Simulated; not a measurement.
# Timings for C2H9NO2Si2: HF and r²SCAN

C2H9NO2Si2 (SMILES CC(=O)N([SiH3])[SiH2]O) has 16 atoms, and is taken here as neutral and with spin multiplicity 1. A run at the r²SCAN-D4/def2-SVP level (151 basis functions) needed 2.2 s, on 4 threads of an Arm Neoverse V1.

Neighbour distances include: Si–O 1.61 Å, Si–N 1.74 to 1.79 Å, C–O 1.23 Å, C–N 1.34 Å. Single points, computed with an electronic-structure code. Each run used 4 threads of an Arm Neoverse V1.
- r²SCAN-D4 (def2-SVP, 151 functions; no search from other starts): 2.2 s; energy −865.30919 hartree
- HF (STO-3G, 52 functions): 0.22 s; energy −852.73780 hartree

No cost ratio is given, since the runs differ in settings.

The r²SCAN-D4/def2-SVP run was launched with `dft run input.yaml --threads 4 --pin off --max-ram 7830MiB --events-out events.jsonl --progress --plain --runs-dir runs`.

Each time is the wall time of a single run on a host shared with other jobs, which makes it rough. The program was a development build of December 2026, and later builds may differ in speed. Unless noted, its times include a search for a lower state from other starts. The results hold for the settings shown, and need not be converged.
